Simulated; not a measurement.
What r²SCAN and CCSD(T) cost for CH4CuGe

CH4CuGe has 7 atoms, and is taken here with a charge of −1 and with spin multiplicity 1. A run at the CCSD(T)/def2-SVPD level (124 basis functions) took 39 s, on 2 threads of an Arm Neoverse V1. Every run below took under a minute.

Neighbour distances include: Cu–Ge 2.74 Å, Ge–C 1.90 Å, Cu–C 2.04 Å, Ge–H 1.63 Å. Single points, computed with an electronic-structure code. Hardware for each run: 2 threads of an Arm Neoverse V1.

Method   Basis                        Energy (hartree)  Correlation energy (hartree)  HOMO–LUMO gap (eV)  Wall time  Notes
PBE0     def2-TZVPD (175 functions)   −3757.51060       –                             4.03                7.8 s      also forces
MP2      def2-TZVPPD (226 functions)  −3755.82973       −1.35758                      –                   7.8 s      15 frozen orbitals
CCSD(T)  def2-SVPD (124 functions)    −3754.78665       −0.84686                      –                   39 s       15 frozen orbitals

No ratio to PBE0/def2-TZVPD is drawn for MP2/def2-TZVPPD or CCSD(T)/def2-SVPD, since the runs differ in settings.

Another geometry was used too. Neighbour distances include: Cu–Ge 3.12 Å, Ge–C 1.94 Å, Cu–C 2.02 Å, Ge–H 1.71 Å. Single point, computed with an electronic-structure code. Settings: def2-SVPD (124 functions); no search from other starts. r²SCAN-D4 took 3.6 s on 2 threads of an Arm Neoverse V1. Result: energy −3757.48545 hartree.

The CCSD(T)/def2-SVPD run was launched with:
    dft run input.yaml --threads 2 --pin off --max-ram 4350MiB --events-out events.jsonl --progress --plain --runs-dir runs

Times are wall-clock times, each measured once on a shared host, where other jobs can slow it. The program was a development build of December 2026, and later builds may differ in speed. Unless noted, its times include a search for a lower state from other starts. The results hold for the settings shown, and need not be converged.
